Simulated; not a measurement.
# The cost of calculations on Be3ZnTe4

The system is a crystal of composition Be3ZnTe4. A run at the r²SCAN level (16 atoms, 4×4×4 k mesh) finished in 87 s, on 1 thread of an Intel Xeon 6975P-C (Granite Rapids).

Cell: 16 atoms, space group Pmn2_1, edges of 8.165, 7.062 and 6.729 Å, angles of 90°, 24.25 Å³ per atom. Single points with forces and stress, run with an electronic-structure code. Settings: a 4×4×4 k mesh; no spin polarisation. Hardware for each run: 1 thread of an Intel Xeon 6975P-C (Granite Rapids).

| Method | Basis | Gap (eV) | Pressure (GPa) | Largest force (eV/Å) | Wall time | Notes |
| --- | --- | --- | --- | --- | --- | --- |
| PBE | PAW, 420 eV | 1.81 | 0.0 | 0.009 | 4.4 min | also DOS, populations and fields on a grid |
| r²SCAN | PAW, 500 eV | 2.15 | −0.6 | 0.133 | 87 s |  |

No ratio is drawn from the two times, since the runs differ in settings.

The r²SCAN run was launched with `dft run input.yaml --threads 1 --pin off --max-ram 2560MiB --backend cpu --events-out ev --progress --plain --runs-dir out`.

Times are wall-clock times, each measured once on a shared host, where other jobs can slow it. The times of the program are those of a development build of December 2026. Gaps are read on the k mesh, which can miss the band edges. The results hold for the settings shown, and need not be converged.
